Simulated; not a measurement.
# How long does HSE06 take for Si6PO16?

The system is a supercell of composition Si6PO16 with a charge of −3 per cell. A run at the HSE06 level (23 atoms, 1×1×1 shifted k mesh) took 10 s, on 8 threads of an Arm Neoverse V2, building on an earlier run. Every run below took under a minute.

Cell: 23 atoms, edges of 8.726, 8.726 and 7.186 Å, angles of 65.7°, 65.7° and 48.6°, 15.93 Å³ per atom. Single points with forces, computed with an electronic-structure code. Settings: a 1×1×1 shifted k mesh; no spin polarisation. Each run used 8 threads of an Arm Neoverse V2.

| Method | Basis | Gap (eV) | Largest force (eV/Å) | Wall time | Notes |
| --- | --- | --- | --- | --- | --- |
| PBE | PAW (an earlier set), 550 eV | 4.26 | 0.020 | 3.3 s |  |
| r²SCAN | PAW (an earlier set), 500 eV | 4.80 | 0.875 | 2.7 s |  |
| HSE06 | PAW (an earlier set), 420 eV | 5.93 | 1.210 | 10 s | started from an earlier run; also populations and analysis of states |

No ratio to PBE is drawn for r²SCAN or HSE06, since the runs differ in settings.

The HSE06 run was launched with `dft run input.yaml --threads 8 --pin off --max-ram 19783MiB --backend cpu --events-out ev --progress --plain --runs-dir out`.

Each time is the wall time of a single run on a shared host, where other jobs can slow it. The times of the program are those of a development build of December 2026. Gaps lie between the cell's highest filled and lowest empty level on the k mesh. The 1×1×1 mesh is coarse, and a denser one would cost more. Results belong to these settings; their convergence is not shown here.
